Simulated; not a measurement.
# LiMgHSeO2 at 2 levels of theory: results, times and hardware

LiMgHSeO2 has 6 atoms, and is taken here as neutral and with spin multiplicity 1. A run at the r²SCAN-D4/def2-SVP level (92 basis functions) needed 0.62 s, on 2 threads of an AMD EPYC 9R45 (Zen 5). Every run below took under ten seconds.

Neighbour distances include: Mg–Se 2.47 Å, Se–O 1.76 to 1.84 Å, Li–Se 2.40 Å, Mg–O 1.95 to 2.04 Å. Single points, computed with an electronic-structure code. Each run used 2 threads of an AMD EPYC 9R45 (Zen 5).
- r²SCAN-D4 (def2-SVP, 92 functions; no search from other starts): 0.62 s; energy −2759.65586 hartree
- HF (STO-3G, 43 functions): 0.12 s; energy −2726.33380 hartree

No cost ratio is given, since the runs differ in settings.

The r²SCAN-D4/def2-SVP run was launched with `dft run input.yaml --threads 2 --pin off --max-ram 4350MiB --events-out events.jsonl --progress --plain --runs-dir runs`.

Times are wall-clock times, each measured once on a host shared with other jobs, which makes it rough. The program was a development build of December 2026, and later builds may differ in speed. Unless noted, its times include a search for a lower state from other starts. The results hold for the settings shown, and need not be converged.
